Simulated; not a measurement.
# Timings for AlSiNH5: PBE, CCSD(T) and more

AlSiNH5 (SMILES [NH2][AlH][SiH2+]) has 8 atoms, and is taken here with a charge of +1 and with spin multiplicity 1. A run at the CCSD(T)/def2-TZVPP level (185 basis functions) finished in 26 s, on 2 threads of an Arm Neoverse V1.

Neighbour distances include: Al–Si 2.54 Å, Al–N 1.74 Å, Si–H 1.48 to 1.49 Å, Al–H 1.56 Å. Single points, computed with an electronic-structure code. Settings: def2-TZVPP (185 functions). Each run used 2 threads of an Arm Neoverse V1.
- PBE-D4: 1.8 s; energy −589.07832 hartree
- r²SCAN-D4: 3.9 s; energy −589.34508 hartree
- B3LYP-D4: 2.7 s; energy −589.49341 hartree
- PBE0-D4: 2.6 s; energy −589.13211 hartree, HOMO–LUMO gap 3.34 eV
- ωB97M-V: 8.5 s; energy −589.36554 hartree
- CCSD(T) (11 frozen orbitals): 26 s; energy −588.44284 hartree, correlation energy −0.44198 hartree

With matching settings and hardware, r²SCAN-D4 took about 2.2 times as long as PBE-D4, ωB97M-V about 4.9 times and CCSD(T) about 15 times.

The CCSD(T) run was launched with `dft run in.yaml --threads 2 --pin off --events-out ev --progress --plain --max-ram 4352MiB`.

Times are wall-clock times, each measured once on a shared host, where other jobs can slow it. The program was a development build of December 2026, and later builds may differ in speed. Unless noted, its times include a search for a lower state from other starts. Results belong to these settings; their convergence is not shown here.
